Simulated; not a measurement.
# How long does r²SCAN take for Pt?

The system is a periodic cell of composition Pt. A run at the r²SCAN level (27 atoms, 4×4×4 k mesh) took 7.3 s, on 8 threads of an Intel Xeon 6975P-C (Granite Rapids). Every run below took under a minute.

Cell: 27 atoms, space group Fm-3m, edges of 8.422 Å, angles of 60°, 15.64 Å³ per atom. Single point with forces and stress, run with an electronic-structure code. Settings: plane waves to 420 eV with PAW; a 6×6×6 k mesh; no spin polarisation. PBE took 33 s on 4 threads of an Intel Xeon at 2.7 GHz. Result: no gap, pressure 0.0 GPa.

Another cell: 27 atoms, space group Fm-3m, edges of 8.358 Å, angles of 60°, 15.29 Å³ per atom. Single point with forces and stress, run with an electronic-structure code. Settings: plane waves to 500 eV with PAW; a 4×4×4 k mesh; no spin polarisation. r²SCAN took 7.3 s on 8 threads of an Intel Xeon 6975P-C (Granite Rapids). Result: no gap, pressure 0.1 GPa.

The r²SCAN run was launched with `dft run input.yaml --threads 8 --pin off --max-ram 20480MiB --backend cpu --events-out ev --progress --plain --runs-dir out`.

Each time is the wall time of a single run on a shared host, where other jobs can slow it. The program was a development build of December 2026, and later builds may differ in speed. Results belong to these settings; their convergence is not shown here.
